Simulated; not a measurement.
How long does r²SCAN take for C4H4FN?

C4H4FN (SMILES FC1=CC=NC1) has 10 atoms, and is taken here as neutral and with spin multiplicity 1. A run at the r²SCAN-D4/def2-SVP level (104 basis functions) needed 2.2 s, on 2 threads of an Intel Xeon Platinum 8488C (Sapphire Rapids). Every run below took under ten seconds.

Neighbour distances: C–F 1.33 Å, C–N 1.28 to 1.43 Å, C–C 1.34 to 1.49 Å, C–H 1.07 to 1.09 Å. Single points, run with an electronic-structure code. Each one ran with 2 threads of an Intel Xeon Platinum 8488C (Sapphire Rapids).

Method     Basis                     Energy (hartree)  Wall time  Notes
r²SCAN-D4  def2-SVP (104 functions)  −308.98401        2.2 s      no search from other starts
HF         STO-3G (34 functions)     −303.66949        0.18 s

No cost ratio is given, since the runs differ in settings.

The r²SCAN-D4/def2-SVP run was launched with:
    dft run input.yaml --threads 2 --pin off --max-ram 4350MiB --events-out events.jsonl --progress --plain --runs-dir runs

Each time is the wall time of a single run on a shared host, where other jobs can slow it. The program was a development build of December 2026, and later builds may differ in speed. Unless noted, its times include a search for a lower state from other starts. Results belong to these settings; their convergence is not shown here.
